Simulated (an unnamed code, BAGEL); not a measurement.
# C4H3Cl at 2 levels of theory: results, times and hardware

C4H3Cl has 8 atoms, and is taken here with a charge of +1 and with spin multiplicity 2. A run at the PBE0/def2-TZVPD level (221 basis functions) finished in 15 s in the unnamed code, on 2 threads of an Intel Xeon Platinum 8259CL (Cascade Lake). Every run below took under a minute.

Neighbour distances: C–Cl 1.71 Å, C–C 1.21 to 1.42 Å, C–H 1.07 to 1.10 Å. Single point, run with the unnamed code. Settings: def2-TZVPD (221 functions); unrestricted. PBE0 took 15 s on 2 threads of an Intel Xeon Platinum 8259CL (Cascade Lake). Result: energy −613.72962 hartree.

Another geometry was used too. Neighbour distances: C–Cl 1.72 Å, C–C 1.20 to 1.41 Å, C–H 1.05 to 1.08 Å. Single point, computed with BAGEL 1.2.2. Settings: 6-31G* (80 functions); unrestricted; density fitting with qzvpp-jkfit. HF took 4.8 s on 1 thread of an Arm Neoverse V2. Result: energy −612.30493 hartree.

The PBE0/def2-TZVPD run was launched with `dft run input.yaml --threads 2 --pin off --max-ram 4350MiB --events-out events.jsonl --progress --plain --runs-dir runs`.

Each time is the wall time of a single run on a host shared with other jobs, which makes it rough. The times of the unnamed code are those of a development build of December 2026. Unless noted, its times include a search for a lower state from other starts. The results hold for the settings shown, and need not be converged.
